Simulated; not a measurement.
# How long does RPA@PBE take for Cu8Te4?

Cu8Te4 has 12 atoms, and is taken here with a charge of −1 and with spin multiplicity 2. A run at the RPA@PBE/def2-SVP level (352 basis functions) needed 10 s, on one NVIDIA H100 GPU and 2 threads of an AMD EPYC 7R13 (Zen 3), building on an earlier run. Every run below took under a minute.

Neighbour distances: Cu–Te 2.53 to 2.85 Å, Cu–Cu 2.38 to 2.72 Å. Single points, run with an electronic-structure code. Settings: unrestricted; no search from other starts; core potential; started from an earlier run. Each run used one NVIDIA H100 GPU and 2 threads of an AMD EPYC 7R13 (Zen 3).
- PBE-D4 (def2-SVP, 352 functions): 11 s; energy −14193.20233 hartree
- r²SCAN-D4 (def2-TZVP, 560 functions; density fitting): 16 s; energy −14197.45461 hartree
- PBE0-D4 (def2-SVP, 352 functions): 11 s; energy −14193.25915 hartree
- MP2 (def2-SVP, 352 functions; 88 frozen orbitals): 8.5 s; energy −14181.34249 hartree, correlation energy −3.19669 hartree
- RPA@PBE (def2-SVP, 352 functions; 88 frozen orbitals): 10 s; energy −14181.89493 hartree, correlation energy −4.14101 hartree

No ratio to PBE-D4/def2-SVP is drawn for the higher levels, because of different settings or a start from an earlier run.

The RPA@PBE/def2-SVP run was launched with `dft run in.yaml --threads 2 --pin off --events-out ev --progress --plain --max-ram 32768MiB --backend cuda --devices 0, --max-vram 18GiB`.

Each time is the wall time of a single run on a host shared with other jobs, which makes it rough. Other jobs may have used the GPU too. The program was a development build of December 2026, and later builds may differ in speed. Results belong to these settings; their convergence is not shown here.
